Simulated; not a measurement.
# What PBE and PBE0 cost for CH7AlO

CH7AlO has 10 atoms, and is taken here as neutral and with spin multiplicity 1. A geometry optimisation at the PBE0/cc-pVDZ level (81 basis functions) took 48 s, on 2 threads of an Arm Neoverse V1.

Neighbour distances at the start: C–O 1.41 Å, Al–H 1.55 to 1.60 Å, O–H 0.97 Å, C–H 1.10 to 1.11 Å. No bond of normal length joins AlH3 and CH4O, which come within 1.93 Å. Geometry optimisation, run with an electronic-structure code. Settings: cc-pVDZ (81 functions); unrestricted. PBE0 took 48 s on 2 threads of an Arm Neoverse V1. Result: energy −359.69886 hartree, dipole 5.00 D.

Neighbour distances at the start: C–O 1.44 Å, Al–H 1.58 to 1.61 Å, O–H 1.00 Å, C–H 1.10 to 1.11 Å. No bond of normal length joins AlH3 and CH4O, which come within 1.87 Å. Geometry optimisation, computed with an electronic-structure code. Settings: 6-31G* (63 functions). PBE-D4 took 36 s on 1 thread of an AMD EPYC 7R43 (Zen 3). Result: energy −359.63947 hartree, dipole 4.97 D.

The PBE0/cc-pVDZ run was launched with `dft run input.yaml --threads 2 --pin off --max-ram 3072MiB --backend cpu --events-out ev --progress --plain --runs-dir out`.

Each time is the wall time of a single run on a host shared with other jobs, which makes it rough. The times of the program are those of a development build of December 2026. Unless noted, its times include a search for a lower state from other starts. Results belong to these settings; their convergence is not shown here.
